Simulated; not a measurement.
# C2HMgP at 3 levels of theory: results, times and hardware

C2HMgP (SMILES [MgH][C]C#P) has 5 atoms, and is taken here as neutral and with spin multiplicity 3, which need not be its ground state. A run at the CCSD(T)/def2-TZVPP level (150 basis functions) finished in 44 s, on 1 thread of an Arm Neoverse V1.

Neighbour distances: C–P 1.68 Å, Mg–C 2.06 Å, C–C 1.24 Å, Mg–H 1.61 Å. Single points, computed with an electronic-structure code. Settings: unrestricted. Each run used 1 thread of an Arm Neoverse V1.

| Method | Basis | Energy (hartree) | Wall time | Notes |
| --- | --- | --- | --- | --- |
| r²SCAN-D4 | def2-SVP (69 functions) | −617.79737 | 3.9 s | no search from other starts |
| HF | STO-3G (29 functions) | −609.34654 | 0.18 s |  |

No ratio is drawn from the two times, since the runs differ in settings. ⟨S²⟩ of the unrestricted determinant reaches 2.45, against 2.00 for a pure spin state.

Another geometry was used too. Neighbour distances: C–P 1.68 Å, Mg–C 2.04 Å, C–C 1.26 Å, Mg–H 1.69 Å. Single point, computed with an electronic-structure code. Settings: def2-TZVPP (150 functions); unrestricted. CCSD(T) (8 frozen orbitals) took 44 s on 1 thread of an Arm Neoverse V1. Result: energy −617.27719 hartree, correlation energy −0.64255 hartree.

⟨S²⟩ of the unrestricted determinant reaches 2.38, against 2.00 for a pure spin state.

The CCSD(T)/def2-TZVPP run was launched with `dft run input.yaml --threads 1 --pin off --max-ram 2610MiB --events-out events.jsonl --progress --plain --runs-dir runs`.

Each time is the wall time of a single run on a host shared with other jobs, which makes it rough. The program was a development build of December 2026, and later builds may differ in speed. Unless noted, its times include a search for a lower state from other starts. The results hold for the settings shown, and need not be converged.
